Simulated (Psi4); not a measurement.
# B2H4Cl: results and run times by method

B2H4Cl (SMILES B[BH2-]Cl) has 7 atoms, and is taken here with a charge of −1 and with spin multiplicity 3, which need not be its ground state. A run at the HSE06/def2-SVPD level (99 basis functions) took 74 s in Psi4, on 1 thread of an Intel Xeon Platinum 8488C (Sapphire Rapids). Every run below took under five minutes.

Neighbour distances: B–Cl 1.94 Å, B–B 1.67 Å, B–H 1.19 to 1.21 Å. Single points, computed with Psi4 1.11. Settings: unrestricted. Each one ran with 1 thread of an Intel Xeon Platinum 8488C (Sapphire Rapids).
- HF (3-21G, 39 functions; also forces): 2.0 s; energy −508.60080 hartree
- B3LYP (6-31G*, 57 functions; Cartesian functions): 17 s; energy −512.22462 hartree
- HSE06 (def2-SVPD, 99 functions; also forces): 74 s; energy −511.85285 hartree

No ratio to HF/3-21G is drawn for B3LYP/6-31G* or HSE06/def2-SVPD, since the runs differ in settings. The highest filled level lies above zero in at least one run, where the extra charge is then held only by the finite basis.

The HSE06/def2-SVPD run was launched with `python calc.py`.

Times are wall-clock times, each measured once on a host shared with other jobs, which makes it rough. The results hold for the settings shown, and need not be converged.
